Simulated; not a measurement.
# The cost of calculations on Li31FeCl32

The system is a supercell of composition Li31FeCl32 with a charge of −1 per cell. A run at the HSE06 level (64 atoms, 1×1×1 shifted k mesh) took 7.2 min, on 7 threads of an Arm Neoverse V2. Every run below took under ten minutes.

Starting cell: 64 atoms, edges of 10.133 Å, angles of 90°, 16.26 Å³ per atom. Relaxation of the atoms, computed with an electronic-structure code. Further output: populations. Settings: plane waves to 420 eV with PAW; a 1×1×1 shifted k mesh; spin-polarised; symmetry off. PBEsol took 12 s on one NVIDIA GB200 GPU and 8 threads of an Arm Neoverse V2. Result: gap 1.00 eV, net moment 2.00 μB.

Cell: 64 atoms, edges of 10.133 Å, angles of 90°, 16.26 Å³ per atom. Its atoms' positions may differ from those above. Single point with forces, populations and analysis of states, run with an electronic-structure code. Settings: plane waves to 420 eV with PAW; a 1×1×1 shifted k mesh; no spin polarisation; symmetry off. HSE06 took 7.2 min on 7 threads of an Arm Neoverse V2. Result: gap 2.96 eV, largest force 0.414 eV/Å.

The HSE06 run was launched with `dft run in.yaml --threads 7 --pin off --max-ram 13300MiB --runs-dir r --events-out ev --progress --plain`.

Each time is the wall time of a single run on a host shared with other jobs, which makes it rough. Other jobs may have used the GPU too. The times of the program are those of a development build of December 2026. With spin, its times can include a search for a lower state. Gaps lie between the cell's highest filled and lowest empty level on the k mesh. The results hold for the settings shown, and need not be converged.
